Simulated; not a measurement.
How long does HSE06 take for Al15N16H?

The system is a supercell of composition Al15N16H with a charge of −2 per cell. A run at the HSE06 level (32 atoms, 1×1×1 shifted k mesh) finished in 30 s, on one NVIDIA H100 GPU and 2 threads of an AMD EPYC 7R13 (Zen 3), building on an earlier run.

Cell: 32 atoms, edges of 6.260, 6.260 and 10.036 Å, angles of 90°, 90° and 120°, 10.65 Å³ per atom. Single points with forces, computed with an electronic-structure code. Settings: a 1×1×1 shifted k mesh; no spin polarisation. Hardware for each run: one NVIDIA H100 GPU and 2 threads of an AMD EPYC 7R13 (Zen 3).

Method  Basis        Gap (eV)  Largest force (eV/Å)  Wall time  Notes
PBE     PAW, 550 eV  4.41      0.017                 8.4 s
r²SCAN  PAW, 500 eV  4.98      0.322                 11 s
HSE06   PAW, 420 eV  5.71      0.340                 30 s       started from an earlier run; also populations and analysis of states

No ratio to PBE is drawn for r²SCAN or HSE06, since the runs differ in settings.

Each time is the wall time of a single run on a shared host, where other jobs can slow it. Other jobs may have used the GPU too. The program was a development build of December 2026, and later builds may differ in speed. Gaps lie between the cell's highest filled and lowest empty level on the k mesh. The 1×1×1 mesh is coarse, and a denser one would cost more. The results hold for the settings shown, and need not be converged.
